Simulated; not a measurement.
# CH3InSe: results and run times by method

CH3InSe (SMILES [CH2]1[SeH+2]=[In-2]1) has 6 atoms, and is taken here as neutral and with spin multiplicity 1. A run at the r²SCAN-D4/def2-SVP level (87 basis functions) needed 2.4 s, on 1 thread of an Arm Neoverse V2. Every run below took under ten seconds.

Neighbour distances include: In–Se 2.96 Å, In–C 2.38 Å, C–Se 2.00 Å, Se–H 1.46 Å. Single points, run with an electronic-structure code. Hardware for each run: 1 thread of an Arm Neoverse V2.

| Method | Basis | Energy (hartree) | Wall time | Notes |
| --- | --- | --- | --- | --- |
| r²SCAN-D4 | def2-SVP (87 functions) | −2631.30015 | 2.4 s | no search from other starts; core potential |
| HF | STO-3G (53 functions) | −8095.51938 | 0.66 s |  |

No cost ratio is given, since the runs differ in settings.

The r²SCAN-D4/def2-SVP run was launched with `dft run input.yaml --threads 1 --pin off --max-ram 2610MiB --events-out events.jsonl --progress --plain --runs-dir runs`.

Times are wall-clock times, each measured once on a shared host, where other jobs can slow it. The times of the program are those of a development build of December 2026. Unless noted, its times include a search for a lower state from other starts. Results belong to these settings; their convergence is not shown here.
